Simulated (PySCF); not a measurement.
# How long does PBE0 take for Si3H7O2Br?

Si3H7O2Br (SMILES [SiH3]O[SiH2]O[SiH2]Br) has 13 atoms, and is taken here as neutral and with spin multiplicity 1. An NMR calculation at the PBE0/pcSseg-1 level (182 basis functions) finished in 45 s in PySCF, on 1 thread of an Arm Neoverse N1.

Neighbour distances: Si–Br 2.20 Å, Si–O 1.60 to 1.63 Å, Si–H 1.45 to 1.46 Å. NMR calculations with field gradients, run with PySCF 2.14.0 (with in-house routines). Settings: density fitting. Hardware for each run: 1 thread of an Arm Neoverse N1.

| Method | Basis | Mean H shielding (ppm) | HOMO–LUMO gap (eV) | Wall time |
| --- | --- | --- | --- | --- |
| B97-D | STO-3G (62 functions) | 30.38 | 7.04 | 23 s |
| PBE0 | pcSseg-1 (182 functions) | 26.33 | 8.58 | 45 s |

No cost ratio is given, since the runs differ in settings.

Times are wall-clock times, each measured once on a host shared with other jobs, which makes it rough. The results hold for the settings shown, and need not be converged.
